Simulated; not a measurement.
# How long does CCSD(T) take for C2H6N2OSi?

C2H6N2OSi has 12 atoms, and is taken here as neutral and with spin multiplicity 1. A run at the CCSD(T)/def2-TZVPP level (281 basis functions) needed 6.2 min, on 4 threads of an Arm Neoverse V1. Every run below took under ten minutes.

Neighbour distances include: Si–N 1.72 Å, Si–C 1.92 to 2.27 Å, C–O 1.21 Å, C–N 1.47 Å. Single points, computed with an electronic-structure code. Hardware for each run: 4 threads of an Arm Neoverse V1.

| Method | Basis | Energy (hartree) | Correlation energy (hartree) | HOMO–LUMO gap (eV) | Dipole (D) | Wall time | Notes |
| --- | --- | --- | --- | --- | --- | --- | --- |
| PBE-D4 | def2-TZVPP (281 functions) | −553.70065 | – | 2.41 | 2.30 | 3.5 s | also forces |
| r²SCAN-D4 | def2-TZVPP (281 functions) | −553.98154 | – | 2.86 | 2.39 | 7.0 s | also forces |
| PBE0-D4 | def2-TZVPP (281 functions) | −553.73697 | – | 4.93 | – | 4.3 s |  |
| ωB97M-V | def2-TZVPP (281 functions) | −554.04053 | – | 9.45 | 2.46 | 17 s | also forces |
| ωB97X-V | def2-TZVPP (281 functions) | −554.02467 | – | 9.67 | – | 11 s |  |
| B2PLYP | def2-TZVPP (281 functions) | −553.82878 | – | – | – | 9.0 s | 10 frozen orbitals |
| MP2 | def2-QZVPP (535 functions) | −553.21321 | −1.15562 | – | – | 39 s | 10 frozen orbitals |
| CCSD(T) | def2-TZVPP (281 functions) | −553.19484 | −1.15901 | – | – | 6.2 min | 10 frozen orbitals |

On like hardware and at like settings, r²SCAN-D4/def2-TZVPP took about 2.0 times as long as PBE-D4/def2-TZVPP, and ωB97M-V/def2-TZVPP about 4.8 times. No ratio to PBE-D4/def2-TZVPP is drawn for the other higher levels, since the runs differ in settings.

The CCSD(T)/def2-TZVPP run was launched with `dft run in.yaml --threads 4 --pin off --events-out ev --progress --plain --max-ram 10444MiB`.

Times are wall-clock times, each measured once on a shared host, where other jobs can slow it. The program was a development build of December 2026, and later builds may differ in speed. Unless noted, its times include a search for a lower state from other starts. The results hold for the settings shown, and need not be converged.
